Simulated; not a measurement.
# The cost of calculations on Ge2SiH

Ge2SiH has 4 atoms, and is taken here with a charge of +1 and with spin multiplicity 3, which need not be its ground state. A run at the CCSDT(Q)/cc-pVTZ level (134 basis functions) needed 39 s, on one NVIDIA H100 GPU and 2 threads of an AMD EPYC 7R13 (Zen 3). Every run below took under a minute.

Neighbour distances: Ge–Ge 2.53 Å, Ge–Si 2.21 to 2.39 Å, Si–H 1.49 Å. Single points, run with an electronic-structure code. Settings: cc-pVTZ (134 functions); unrestricted.

| Method | Energy (hartree) | Correlation energy (hartree) | Wall time | Hardware | Notes |
| --- | --- | --- | --- | --- | --- |
| PBE | −4443.08598 | – | 6.0 s | 1 × NVIDIA H100 + 2 threads, AMD EPYC 7R13 (Zen 3) |  |
| r²SCAN | −4443.80654 | – | 5.5 s | 1 × NVIDIA H100 + 2 threads, AMD EPYC 7R13 (Zen 3) |  |
| HF | −4440.02403 | – | 31 s | 1 thread, AMD EPYC 7R13 (Zen 3) |  |
| B3LYP | −4443.96139 | – | 5.5 s | 1 × NVIDIA H100 + 2 threads, AMD EPYC 7R13 (Zen 3) |  |
| PBE0 | −4443.20853 | – | 5.0 s | 1 × NVIDIA H100 + 2 threads, AMD EPYC 7R13 (Zen 3) |  |
| ωB97M-V | −4443.59803 | – | 13 s | 1 × NVIDIA H100 + 2 threads, AMD EPYC 7R13 (Zen 3) |  |
| B2PLYP | −4442.90881 | – | 12 s | 1 × NVIDIA H100 + 2 threads, AMD EPYC 7R13 (Zen 3) | 33 frozen orbitals |
| RPA@PBE | −4440.46762 | −0.49791 | 19 s | 1 × NVIDIA H100 + 2 threads, AMD EPYC 7R13 (Zen 3) | 33 frozen orbitals |
| CCSD(T) | −4440.33558 | −0.31155 | 13 s | 1 × NVIDIA H100 + 2 threads, AMD EPYC 7R13 (Zen 3) | 33 frozen orbitals |
| CCSDT(Q) | −4440.33932 | −0.31529 | 39 s | 1 × NVIDIA H100 + 2 threads, AMD EPYC 7R13 (Zen 3) | 33 frozen orbitals |

No ratio to PBE is drawn for the higher levels, because of searches for a lower state. CCSDT(Q) lies 3.74 millihartree below CCSD(T).

The CCSDT(Q) run was launched with `dft run in.yaml --threads 2 --pin off --events-out ev --progress --plain --max-ram 24576MiB --backend cuda --devices 0, --max-vram 18GiB`.

Each time is the wall time of a single run on a host shared with other jobs, which makes it rough. Other jobs may have used the GPU too. The program was a development build of December 2026, and later builds may differ in speed. Unless noted, its times include a search for a lower state from other starts. Results belong to these settings; their convergence is not shown here.
